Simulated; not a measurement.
# PdO: results and run times by method

The system is a crystal of composition PdO. A relaxation of cell and atoms at the r²SCAN level (4 atoms, 16×16×10 k mesh) took 2.1 min, on 1 thread of an Arm Neoverse V2.

Starting cell: 4 atoms, space group P4_2/mmc, edges of 3.086, 3.086 and 5.409 Å, angles of 90°, 12.88 Å³ per atom. Relaxations of cell and atoms, run with an electronic-structure code. Settings: a 16×16×10 k mesh; no spin polarisation. Each run used 1 thread of an Arm Neoverse V2.
- PBE-D3(BJ) (plane waves to 420 eV with PAW): 1.8 min; relaxed volume 12.58 Å³/atom, no gap
- r²SCAN (plane waves to 500 eV with PAW): 2.1 min; relaxed volume 12.50 Å³/atom, no gap

No cost ratio is given, since the runs differ in settings.

The r²SCAN run was launched with `dft run input.yaml --threads 1 --pin off --max-ram 2560MiB --backend cpu --events-out ev --progress --plain --runs-dir out`.

Each time is the wall time of a single run on a host shared with other jobs, which makes it rough. The times of the program are those of a development build of December 2026. The results hold for the settings shown, and need not be converged.
